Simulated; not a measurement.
# Timings for AlSiOF2: HF and r²SCAN

AlSiOF2 (SMILES O=[Si+][Al]([F])[F]) has 5 atoms, and is taken here with a charge of +1 and with spin multiplicity 1. A run at the r²SCAN-D4/def2-SVP level (78 basis functions) finished in 5.1 s, on 1 thread of an AMD EPYC (Zen 3). Every run below took under ten seconds.

Neighbour distances: Al–Si 2.47 Å, Al–F 1.62 Å, Si–O 1.49 Å. Single points, computed with an electronic-structure code. Each run used 1 thread of an AMD EPYC (Zen 3).
- r²SCAN-D4 (def2-SVP, 78 functions; no search from other starts): 5.1 s; energy −806.08557 hartree, HOMO–LUMO gap 5.00 eV
- HF (STO-3G, 33 functions): 0.84 s; energy −794.42020 hartree

No cost ratio is given, since the runs differ in settings.

The r²SCAN-D4/def2-SVP run was launched with `dft run input.yaml --threads 1 --pin off --max-ram 2610MiB --events-out events.jsonl --progress --plain --runs-dir runs`.

Each time is the wall time of a single run on a host shared with other jobs, which makes it rough. The times of the program are those of a development build of December 2026. Unless noted, its times include a search for a lower state from other starts. Results belong to these settings; their convergence is not shown here.
